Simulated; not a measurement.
# The cost of calculations on Cu2S

The system is a crystal of composition Cu2S. A run at the r²SCAN level (6 atoms, 6×6×4 k mesh) finished in 86 s, on 1 thread of an Intel Xeon Platinum 8488C (Sapphire Rapids).

Cell: 6 atoms, space group C2/c, edges of 3.933, 3.933 and 7.174 Å, angles of 91.1°, 91.1° and 118.8°, 16.19 Å³ per atom. Single points with forces and stress, run with an electronic-structure code.

| Method | Basis | k mesh | Gap (eV) | Pressure (GPa) | Largest force (eV/Å) | Wall time | Hardware | Notes |
| --- | --- | --- | --- | --- | --- | --- | --- | --- |
| PBEsol | PAW, 600 eV | 10×10×5 | none | −2.3 | 0.022 | 37 s | 4 threads, AMD EPYC (Zen 3) | no spin polarisation |
| r²SCAN | PAW, 500 eV | 6×6×4 | none | 0.1 | 0.026 | 86 s | 1 thread, Intel Xeon Platinum 8488C (Sapphire Rapids) | spin-polarised; also populations |

No cost ratio is given, since the runs differ in hardware and settings.

The starting cell is the same as above. Relaxation of cell and atoms, computed with an electronic-structure code. Settings: plane waves to 500 eV with PAW; a 10×10×6 k mesh; no spin polarisation. r²SCAN took 6.9 min on 1 thread of an Intel Xeon Platinum 8488C (Sapphire Rapids). Result: relaxed volume 16.27 Å³/atom, gap 0.12 eV.

The r²SCAN (single point) run was launched with `dft run input.yaml --threads 1 --pin off --max-ram 2560MiB --backend cpu --events-out ev --progress --plain --runs-dir out`.

Times are wall-clock times, each measured once on a host shared with other jobs, which makes it rough. The program was a development build of December 2026, and later builds may differ in speed. Gaps are read on the k mesh, which can miss the band edges. Some runs may not have reached the lowest state. The results hold for the settings shown, and need not be converged.
